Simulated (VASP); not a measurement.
# ErC2 at 3 levels of theory: results, times and hardware

The system is a crystal of composition ErC2. A run at the r²SCAN level (3 atoms, 16×16×16 k mesh) finished in 54 min in VASP, with 1 MPI rank on an Intel Xeon Platinum 8488C (Sapphire Rapids).

Cell: 3 atoms, space group I4/mmm, edges of 4.003 Å, angles of 126.1°, 126.1° and 79.7°, 13.47 Å³ per atom. Single points with forces, stress and populations, run with VASP 6.6.1. Settings: spin-polarised.
- LDA (plane waves to 600 eV with PAW (C, Er); 16×16×16 mesh): 39 min with 1 MPI rank on an Intel Xeon; no gap, pressure −6.3 GPa, largest force 1.200 eV/Å, net moment 2.42 μB
- PBE (plane waves to 600 eV with PAW (C, Er); 10×10×10 mesh): 9.2 min with 1 MPI rank on an Intel Xeon Platinum 8559C (Emerald Rapids); no gap, pressure 2.7 GPa, largest force 0.905 eV/Å, net moment 2.51 μB
- r²SCAN (plane waves to 900 eV with PAW (C, Er_3); 16×16×16 mesh): 54 min with 1 MPI rank on an Intel Xeon Platinum 8488C (Sapphire Rapids); no gap, pressure −2.3 GPa, largest force 0.393 eV/Å, net moment 0.00 μB

No ratio to PBE is drawn for r²SCAN, since the runs differ in hardware and settings.

The r²SCAN run was launched with `mpirun -np 1 vasp_std > vasp.out`.

Each time is the wall time of a single run on a host shared with other jobs, which makes it rough. Some runs may not have reached the lowest state. Results belong to these settings; their convergence is not shown here.
